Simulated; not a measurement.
Timings for Au2S: PBE, RPA@PBE and more

Au2S has 3 atoms, and is taken here as neutral and with spin multiplicity 3, which need not be its ground state. A run at the RPA@PBE/def2-TZVP level (117 basis functions) took 3.2 s, on 4 threads of an Arm Neoverse V1, building on an earlier run. Every run below took under ten seconds.

Neighbour distances: Au–S 2.25 Å. Single points, computed with an electronic-structure code. Settings: def2-TZVP (117 functions); unrestricted; core potential; started from an earlier run. Each one ran with 4 threads of an Arm Neoverse V1.

Method        Energy (hartree)  Correlation energy (hartree)  Wall time  Notes
BLYP-D4       −669.65908        –                             1.9 s      no search from other starts
PBE-D4        −669.59666        –                             1.6 s      no search from other starts
B97M-V        −669.53293        –                             8.0 s      no search from other starts
r²SCAN-D4     −669.76245        –                             4.8 s      no search from other starts
CAM-B3LYP-D4  −669.56825        –                             3.2 s      no search from other starts
LC-ωPBE       −669.54841        –                             8.5 s      no search from other starts
PBE0-D4       −669.51626        –                             4.1 s
B2PLYP        −669.14022        –                             3.6 s      5 frozen orbitals; no search from other starts
RPA@PBE       −668.40318        −1.38528                      3.2 s      5 frozen orbitals; no search from other starts

No ratio to PBE-D4 is drawn for the higher levels, because of different settings or a start from an earlier run.

The RPA@PBE run was launched with:
    dft run in.yaml --threads 4 --pin off --events-out ev --progress --plain --max-ram 3916MiB

Times are wall-clock times, each measured once on a host shared with other jobs, which makes it rough. The program was a development build of December 2026, and later builds may differ in speed. Unless noted, its times include a search for a lower state from other starts. The results hold for the settings shown, and need not be converged.
